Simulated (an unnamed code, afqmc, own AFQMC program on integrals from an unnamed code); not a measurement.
# The cost of calculations on LiBr

LiBr has 2 atoms, and is taken here with a charge of +1 and with spin multiplicity 4, which need not be its ground state. A run at the CCSD(T)/def2-QZVPP level (124 basis functions) took 83 s in the unnamed code, on 1 thread of an Arm Neoverse V1.

Neighbour distances: Li–Br 2.51 Å. Single points, computed with the unnamed code.

| Method | Basis | Energy (hartree) | Correlation energy (hartree) | Wall time | Hardware | Notes |
| --- | --- | --- | --- | --- | --- | --- |
| BLYP | cc-pVDZ (41 functions) | −2581.12595 | – | 2.2 s | 1 thread, AMD EPYC 7B13 (Zen 3) | unrestricted |
| PBE | cc-pVDZ (41 functions) | −2580.68815 | – | 2.2 s | 1 thread, AMD EPYC 7B13 (Zen 3) | unrestricted |
| B97M-V | cc-pVDZ (41 functions) | −2580.65844 | – | 8.5 s | 1 thread, AMD EPYC 7B13 (Zen 3) | unrestricted |
| r²SCAN | cc-pVDZ (41 functions) | −2581.07118 | – | 11 s | 1 thread, Arm Neoverse V2 | unrestricted |
| HF | cc-pVDZ (41 functions) | −2579.35940 | – | 0.72 s | 1 thread, AMD EPYC 7B13 (Zen 3) | unrestricted |
| B3LYP | cc-pVDZ (41 functions) | −2581.13189 | – | 1.5 s | 1 thread, AMD EPYC 7B13 (Zen 3) | unrestricted |
| PBE0 | cc-pVDZ (41 functions) | −2580.78216 | – | 2.0 s | 1 thread, Arm Neoverse V2 | unrestricted |
| ωB97M-V | cc-pVDZ (41 functions) | −2580.94774 | – | 9.5 s | 1 thread, Arm Neoverse V2 | unrestricted |
| B2PLYP | cc-pVDZ (41 functions) | −2580.65721 | – | 2.9 s | 1 thread, AMD EPYC 7B13 (Zen 3) | 15 frozen orbitals; unrestricted |
| RPA@PBE | cc-pVDZ (41 functions) | −2579.52102 | −0.17211 | 4.2 s | 1 thread, AMD EPYC 7B13 (Zen 3) | 15 frozen orbitals; unrestricted |
| CCSD(T) | cc-pVDZ (41 functions) | −2579.45579 | −0.09639 | 1.3 s | 1 thread, AMD EPYC 7B13 (Zen 3) | 15 frozen orbitals; unrestricted; no search from other starts; also forces |
| CCSD(T) | def2-QZVPP (124 functions) | −2579.58957 | −0.14731 | 83 s | 1 thread, Arm Neoverse V1 | 15 frozen orbitals; unrestricted |
| CCSDT(Q) | cc-pVDZ (41 functions) | −2579.45631 | −0.09692 | 7.0 s | 1 thread, AMD EPYC 7B13 (Zen 3) | 15 frozen orbitals; unrestricted |
| full CI | cc-pVDZ (41 functions) | −2579.45605 | – | 1.9 min | 1 thread, AMD EPYC 7B13 (Zen 3) | 15 frozen orbitals; restricted open-shell |

No ratio to PBE/cc-pVDZ is drawn for the higher levels, because of different hardware or settings or searches for a lower state.

The geometry is the same as above. Single point, run with afqmc (an in-house AFQMC program). Settings: cc-pVDZ (41 functions); unrestricted; 7 correlated electrons; integrals made beforehand. AFQMC/HF (phaseless, with the HF trial state; statistical error 0.92 millihartree) result: energy −2579.45340 hartree.

The CCSD(T)/def2-QZVPP run was launched with `dft run in.yaml --threads 1 --pin off --events-out ev --progress --plain --max-ram 1843MiB`.

Times are wall-clock times, each measured once on a shared host, where other jobs can slow it. The unnamed code was a development build of December 2026, and later builds may differ in speed. Unless noted, its times include a search for a lower state from other starts. Results belong to these settings; their convergence is not shown here.
